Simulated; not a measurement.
# What PBEsol and HSE06 cost for Mg31CuS32

The system is a supercell of composition Mg31CuS32 with a charge of +1 per cell. A run at the HSE06 level (64 atoms, 1×1×1 shifted k mesh) took 21 s, on one NVIDIA GB200 GPU and 8 threads of an Arm Neoverse V2. Every run below took under a minute.

Cell: 64 atoms, edges of 10.364 Å, angles of 90°, 17.39 Å³ per atom. Single point with forces, populations and analysis of states, computed with an electronic-structure code. Settings: plane waves to 420 eV with PAW; a 1×1×1 shifted k mesh; no spin polarisation; symmetry off. HSE06 took 21 s on one NVIDIA GB200 GPU and 8 threads of an Arm Neoverse V2. Result: gap 0.60 eV, largest force 0.074 eV/Å.

Another structure of this composition, at the start: 64 atoms, edges of 11.303 Å, angles of 90°, 22.56 Å³ per atom. Relaxation of the atoms, computed with an electronic-structure code. Further output: populations. Settings: plane waves to 420 eV with PAW; a 1×1×1 shifted k mesh; no spin polarisation; symmetry off. PBEsol took 8.1 s on one NVIDIA GB200 GPU and 8 threads of an Arm Neoverse V2. Result: no gap.

The HSE06 run was launched with `dft run in.yaml --threads 8 --pin off --max-ram 118750MiB --runs-dir r --events-out ev --progress --plain --backend cuda --devices 0, --max-vram 170GiB`.

Times are wall-clock times, each measured once on a shared host, where other jobs can slow it. Other jobs may have used the GPU too. The times of the program are those of a development build of December 2026. Gaps lie between the cell's highest filled and lowest empty level on the k mesh. The 1×1×1 mesh is coarse, and a denser one would cost more. The results hold for the settings shown, and need not be converged.
